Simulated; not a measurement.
What PBE and CCSD(T) cost for MgB2H4O

MgB2H4O has 8 atoms, and is taken here as neutral and with spin multiplicity 1. A run at the CCSD(T)/def2-TZVPP level (181 basis functions) finished in 27 s, on 2 threads of an Intel Xeon 6975P-C (Granite Rapids).

Neighbour distances include: Mg–O 2.17 Å, Mg–B 2.37 to 2.43 Å, B–O 1.44 Å, B–B 1.57 Å. Single points, computed with an electronic-structure code. Settings: def2-TZVPP (181 functions). Each one ran with 2 threads of an Intel Xeon 6975P-C (Granite Rapids).

Method     Energy (hartree)  Correlation energy (hartree)  HOMO–LUMO gap (eV)  Wall time  Notes
PBE-D4     −327.12536        –                             –                   1.6 s
r²SCAN-D4  −327.31693        –                             –                   2.6 s
B3LYP-D4   −327.46147        –                             –                   1.7 s
PBE0-D4    −327.15740        –                             3.33                1.8 s
ωB97M-V    −327.34913        –                             –                   7.5 s
CCSD(T)    −326.88740        −0.70874                      –                   27 s       4 frozen orbitals

At the same numerical settings on the same kind of machine, r²SCAN-D4 took about 1.6 times as long as PBE-D4, ωB97M-V about 4.8 times and CCSD(T) about 17 times.

The CCSD(T) run was launched with:
    dft run in.yaml --threads 2 --pin off --events-out ev --progress --plain --max-ram 4352MiB

Each time is the wall time of a single run on a host shared with other jobs, which makes it rough. The times of the program are those of a development build of December 2026. Unless noted, its times include a search for a lower state from other starts. The results hold for the settings shown, and need not be converged.
